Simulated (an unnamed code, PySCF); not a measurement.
What PBE and CCSD(T) cost for C3H7FS

C3H7FS (SMILES FCCCS) has 12 atoms, and is taken here as neutral and with spin multiplicity 1. A run at the CCSD(T)/def2-TZVPP level (264 basis functions) finished in 1.7 min in the unnamed code, on 4 threads of an Intel Xeon Platinum 8488C (Sapphire Rapids). Every run below took under five minutes.

Neighbour distances include: C–S 1.81 Å, C–F 1.39 Å, C–C 1.51 to 1.52 Å, S–H 1.34 Å. Single points, run with the unnamed code. Hardware for each run: 4 threads of an Intel Xeon Platinum 8488C (Sapphire Rapids).

Method     Basis                       Energy (hartree)  Correlation energy (hartree)  HOMO–LUMO gap (eV)  Dipole (D)  Wall time  Notes
PBE-D4     def2-TZVPP (264 functions)  −616.23993        –                             5.19                2.37        1.9 s      also forces
r²SCAN-D4  def2-TZVPP (264 functions)  −616.52324        –                             5.84                2.48        3.0 s      also forces
PBE0-D4    def2-TZVPP (264 functions)  −616.29265        –                             7.37                –           2.1 s
ωB97M-V    def2-TZVPP (264 functions)  −616.55042        –                             11.33               2.45        7.0 s      also forces
ωB97X-V    def2-TZVPP (264 functions)  −616.54040        –                             11.81               –           4.9 s
B2PLYP     def2-TZVPP (264 functions)  −616.37012        –                             –                   –           4.2 s      9 frozen orbitals
MP2        def2-QZVPP (508 functions)  −615.78875        −1.02177                      –                   –           19 s       9 frozen orbitals
CCSD(T)    def2-TZVPP (264 functions)  −615.78202        −1.03624                      –                   –           1.7 min    9 frozen orbitals

With matching settings and hardware, r²SCAN-D4/def2-TZVPP took about 1.6 times as long as PBE-D4/def2-TZVPP, and ωB97M-V/def2-TZVPP about 3.8 times. No ratio to PBE-D4/def2-TZVPP is drawn for the other higher levels, since the runs differ in settings.

Another geometry was used too. Neighbour distances include: C–S 1.83 Å, C–F 1.37 Å, C–C 1.52 Å, S–H 1.33 Å. NMR calculations, run with PySCF 2.14.0 (with in-house routines). Settings: density fitting. Each run used 1 thread of an Arm Neoverse V1.

Method   Basis                     Mean C shielding (ppm)  Mean H shielding (ppm)  HOMO–LUMO gap (eV)  Notes
PBE      pcSseg-1 (127 functions)  127.1                   28.62                   5.42                continuum solvent, chloroform; also field gradients
ωB97X-D  6-31G* (88 functions)     148.2                   29.74                   11.43

The CCSD(T)/def2-TZVPP run was launched with:
    dft run in.yaml --threads 4 --pin off --events-out ev --progress --plain --max-ram 10444MiB

Each time is the wall time of a single run on a shared host, where other jobs can slow it. The times of the unnamed code are those of a development build of December 2026. Unless noted, its times include a search for a lower state from other starts. Results belong to these settings; their convergence is not shown here.
